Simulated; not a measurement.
# What PBE and CCSD(T) cost for C5H16Si2

C5H16Si2 has 23 atoms, and is taken here as neutral and with spin multiplicity 1. A run at the CCSD(T)/def2-SVP level (186 basis functions) finished in 84 s, on 4 threads of an Arm Neoverse V2, building on an earlier run. Every run below took under five minutes.

Neighbour distances: Si–Si 2.35 Å, Si–C 1.89 Å, Si–H 1.50 Å, C–H 1.10 Å. Single points, computed with an electronic-structure code. Settings: no search from other starts. Each one ran with 4 threads of an Arm Neoverse V2.

| Method | Basis | Energy (hartree) | Correlation energy (hartree) | HOMO–LUMO gap (eV) | Wall time | Notes |
| --- | --- | --- | --- | --- | --- | --- |
| PBE-D4 | def2-TZVP (325 functions) | −778.71789 | – | 5.74 | 4.1 s | started from an earlier run |
| r²SCAN-D4 | def2-TZVP (325 functions) | −779.12196 | – | 6.35 | 8.5 s | started from an earlier run |
| HF | 6-31G (103 functions) | −776.37995 | – | 14.02 | 0.70 s |  |
| LC-ωPBE | def2-TZVP (325 functions) | −779.00159 | – | 12.26 | 6.0 s | started from an earlier run |
| PBE0-D4 | def2-TZVP (325 functions) | −778.81938 | – | 7.63 | 7.5 s | started from an earlier run |
| ωB97M-V | def2-TZVP (325 functions) | −779.11636 | – | 11.10 | 20 s | started from an earlier run |
| MP2 | def2-TZVP (325 functions) | −777.76688 | −1.10315 | – | 7.5 s | 15 frozen orbitals; started from an earlier run |
| RPA@PBE | def2-TZVP (325 functions) | −778.51312 | −1.92490 | – | 13 s | 15 frozen orbitals; started from an earlier run |
| CCSD(T) | def2-SVP (186 functions) | −777.31676 | −1.07054 | – | 84 s | 15 frozen orbitals; started from an earlier run |

No ratio to PBE-D4/def2-TZVP is drawn for the higher levels, because of different settings or a start from an earlier run.

The CCSD(T)/def2-SVP run was launched with `dft run in.yaml --threads 4 --pin off --events-out ev --progress --plain --max-ram 8704MiB`.

Times are wall-clock times, each measured once on a shared host, where other jobs can slow it. The times of the program are those of a development build of December 2026. Results belong to these settings; their convergence is not shown here.
